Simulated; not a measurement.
Timings for GeSiHOF: r²SCAN and PBE0

GeSiHOF has 5 atoms, and is taken here as neutral and with spin multiplicity 3, which need not be its ground state. A run at the PBE0/def2-TZVPD level (186 basis functions) finished in 12 s, on 1 thread of an Intel Xeon Platinum 8488C (Sapphire Rapids). Every run below took under a minute.

Neighbour distances: Ge–O 1.80 Å, Si–F 1.64 Å, Si–O 1.65 Å, Ge–H 1.61 Å. Single point, computed with an electronic-structure code. Settings: def2-TZVPD (186 functions); unrestricted. PBE0 took 12 s on 1 thread of an Intel Xeon Platinum 8488C (Sapphire Rapids). Result: energy −2541.69616 hartree.

Another geometry was used too. Neighbour distances: Ge–O 1.76 Å, Si–F 1.64 Å, Si–O 1.60 Å, Ge–H 1.69 Å. Single point, computed with an electronic-structure code. Settings: def2-SVP (83 functions); unrestricted; no search from other starts. r²SCAN-D4 took 3.3 s on 1 thread of an Intel Xeon Platinum 8488C (Sapphire Rapids). Result: energy −2541.55082 hartree.

The PBE0/def2-TZVPD run was launched with:
    dft run input.yaml --threads 1 --pin off --max-ram 2610MiB --events-out events.jsonl --progress --plain --runs-dir runs

Each time is the wall time of a single run on a shared host, where other jobs can slow it. The program was a development build of December 2026, and later builds may differ in speed. Unless noted, its times include a search for a lower state from other starts. The results hold for the settings shown, and need not be converged.
